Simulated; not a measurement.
# CH7B2O: results and run times by method

CH7B2O (SMILES B.[H][O+]=BC) has 11 atoms, and is taken here with a charge of +1 and with spin multiplicity 1. A run at the r²SCAN-D4/def2-SVP level (91 basis functions) took 1.9 s, on 1 thread of an Arm Neoverse V2. Every run below took under ten seconds.

Neighbour distances include: B–O 1.22 Å, B–C 1.52 Å, O–H 0.96 Å, C–H 1.09 Å. No bond of normal length joins CH4BO and BH3, which come within 1.98 Å. Single points, run with an electronic-structure code. Hardware for each run: 1 thread of an Arm Neoverse V2.

| Method | Basis | Energy (hartree) | Wall time | Notes |
| --- | --- | --- | --- | --- |
| r²SCAN-D4 | def2-SVP (91 functions) | −166.71278 | 1.9 s | no search from other starts |
| HF | STO-3G (27 functions) | −163.85617 | 0.12 s |  |

No ratio is drawn from the two times, since the runs differ in settings.

The r²SCAN-D4/def2-SVP run was launched with `dft run input.yaml --threads 1 --pin off --max-ram 2610MiB --events-out events.jsonl --progress --plain --runs-dir runs`.

Times are wall-clock times, each measured once on a host shared with other jobs, which makes it rough. The times of the program are those of a development build of December 2026. Unless noted, its times include a search for a lower state from other starts. The results hold for the settings shown, and need not be converged.
